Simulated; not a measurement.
# How long does CCSD(T) take for BGeHCl?

BGeHCl (SMILES Cl[B]=[GeH+]) has 4 atoms, and is taken here with a charge of +1 and with spin multiplicity 1. A run at the CCSD(T)/def2-TZVPP level (135 basis functions) took 17 s, on 1 thread of an Intel Xeon Platinum 8375C (Ice Lake). Every run below took under a minute.

Neighbour distances: B–Ge 2.20 Å, B–Cl 1.65 Å, Ge–H 1.62 Å. Single points, computed with an electronic-structure code. Hardware for each run: 1 thread of an Intel Xeon Platinum 8375C (Ice Lake).
- PBE0 (def2-TZVPD, 146 functions; also forces): 4.2 s; energy −2561.88812 hartree, HOMO–LUMO gap 3.78 eV
- CCSD(T) (def2-TZVPP, 135 functions; 15 frozen orbitals): 17 s; energy −2560.38275 hartree, correlation energy −0.53212 hartree

No ratio is drawn from the two times, since the runs differ in settings.

Another geometry was used too. Neighbour distances: B–Ge 2.28 Å, B–Cl 1.53 Å, Ge–H 1.61 Å. Single point, run with an electronic-structure code. Settings: def2-SVP (69 functions); no search from other starts. r²SCAN-D4 took 1.1 s on 1 thread of an Intel Xeon Platinum 8375C (Ice Lake). Result: energy −2561.82539 hartree, HOMO–LUMO gap 2.40 eV.

The CCSD(T)/def2-TZVPP run was launched with `dft run input.yaml --threads 1 --pin off --max-ram 2610MiB --events-out events.jsonl --progress --plain --runs-dir runs`.

Times are wall-clock times, each measured once on a shared host, where other jobs can slow it. The program was a development build of December 2026, and later builds may differ in speed. Unless noted, its times include a search for a lower state from other starts. The results hold for the settings shown, and need not be converged.
